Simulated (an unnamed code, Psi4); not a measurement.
# Timings for CBrCl3: PBE, CCSD(T) and more

CBrCl3 (SMILES ClC(Cl)(Cl)Br) has 5 atoms, and is taken here as neutral and with spin multiplicity 1. A run at the CCSD(T)/def2-SVP level (100 basis functions) needed 38 s in the unnamed code, on 1 thread of an Arm Neoverse V2.

Neighbour distances: C–Br 1.94 Å, C–Cl 1.76 Å. Single points, run with the unnamed code. Settings: def2-SVP (100 functions). Each one ran with 1 thread of an Arm Neoverse V2.

| Method | Energy (hartree) | Correlation energy (hartree) | HOMO–LUMO gap (eV) | Wall time | Notes |
| --- | --- | --- | --- | --- | --- |
| PBE | −3991.06313 | – | 4.60 | 8.7 s |  |
| SVWN5 | −3983.73265 | – | 4.58 | 5.1 s |  |
| r²SCAN | −3991.94141 | – | 5.02 | 21 s |  |
| HF | −3987.94448 | – | 14.28 | 4.5 s |  |
| HSE06 | −3991.24069 | – | 6.20 | 11 s |  |
| PBE0 | −3991.26083 | – | 6.99 | 13 s |  |
| ωB97M-V | −3991.84466 | – | 11.51 | 1.8 min |  |
| B2PLYP | −3991.16973 | – | – | 16 s | 25 frozen orbitals |
| MP2 | −3988.72418 | −0.77970 | – | 5.7 s | 25 frozen orbitals |
| RPA@PBE | −3989.07759 | −1.17810 | – | 15 s | 25 frozen orbitals |
| CCSD(T) | −3988.77792 | −0.83344 | – | 38 s | 25 frozen orbitals |

With matching settings and hardware, B2PLYP took about 1.8 times as long as PBE, MP2 about 0.66 times and RPA@PBE about 1.7 times. A ratio under one can come from fewer iterations or a quieter host. No ratio to PBE is drawn for CCSD(T), since the runs differ in settings. MP2 gives 94 % of the correlation energy of CCSD(T).

The geometry is the same as above. Single points, computed with Psi4 1.11. Settings: def2-SVP (100 functions).

| Method | Energy (hartree) | Correlation energy (hartree) | HOMO–LUMO gap (eV) | Dipole (D) | Notes |
| --- | --- | --- | --- | --- | --- |
| PBE | −3991.06313 | – | 4.60 | 0.04 | also forces |
| r²SCAN | −3991.94117 | – | 5.02 | 0.00 | also forces |
| HF | −3987.94448 | – | 14.28 | 0.13 | also forces |
| HSE06 | −3991.30036 | – | 6.20 | 0.03 | also forces |
| DSD-PBEP86 | −3990.07616 | – | – | – | 25 frozen orbitals; density fitting for correlation |
| MP2 | −3988.72418 | −0.77970 | – | – | 25 frozen orbitals |
| MP3 | −3988.74667 | −0.80218 | – | – | 25 frozen orbitals |
| CCSD | −3988.75505 | −0.81056 | – | – | 25 frozen orbitals |

MP2 gives 96 % of the correlation energy of CCSD.

The CCSD(T) run was launched with `dft run job.yaml --threads 1 --pin off --max-ram 3480MiB --events-out events.jsonl --progress --plain --runs-dir runs`.

Each time is the wall time of a single run on a host shared with other jobs, which makes it rough. The unnamed code was a development build of December 2026, and later builds may differ in speed. Unless noted, its times include a search for a lower state from other starts. The results hold for the settings shown, and need not be converged.
